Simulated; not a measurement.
# CH4OS: results and run times by method

CH4OS has 7 atoms, and is taken here as neutral and with spin multiplicity 1. A run at the CCSD(T)/def2-TZVPP level (160 basis functions) finished in 17 s, on 2 threads of an Arm Neoverse V2. Every run below took under a minute.

Neighbour distances: S–O 1.65 Å, C–O 1.42 Å, S–H 1.35 Å, C–H 1.09 to 1.10 Å. Single points, computed with an electronic-structure code. Settings: def2-TZVPP (160 functions). Hardware for each run: 2 threads of an Arm Neoverse V2.

| Method | Energy (hartree) | Correlation energy (hartree) | HOMO–LUMO gap (eV) | Wall time | Notes |
| --- | --- | --- | --- | --- | --- |
| PBE-D4 | −513.64573 | – | – | 1.1 s |  |
| r²SCAN-D4 | −513.85686 | – | – | 2.1 s |  |
| B3LYP-D4 | −513.97718 | – | – | 1.4 s |  |
| PBE0-D4 | −513.68116 | – | 6.46 | 1.4 s |  |
| ωB97M-V | −513.87732 | – | – | 4.1 s |  |
| CCSD(T) | −513.25884 | −0.65070 | – | 17 s | 7 frozen orbitals |

With matching settings and hardware, r²SCAN-D4 took about 2.0 times as long as PBE-D4, ωB97M-V about 3.7 times and CCSD(T) about 15 times.

The CCSD(T) run was launched with `dft run in.yaml --threads 2 --pin off --events-out ev --progress --plain --max-ram 4352MiB`.

Times are wall-clock times, each measured once on a host shared with other jobs, which makes it rough. The program was a development build of December 2026, and later builds may differ in speed. Unless noted, its times include a search for a lower state from other starts. The results hold for the settings shown, and need not be converged.
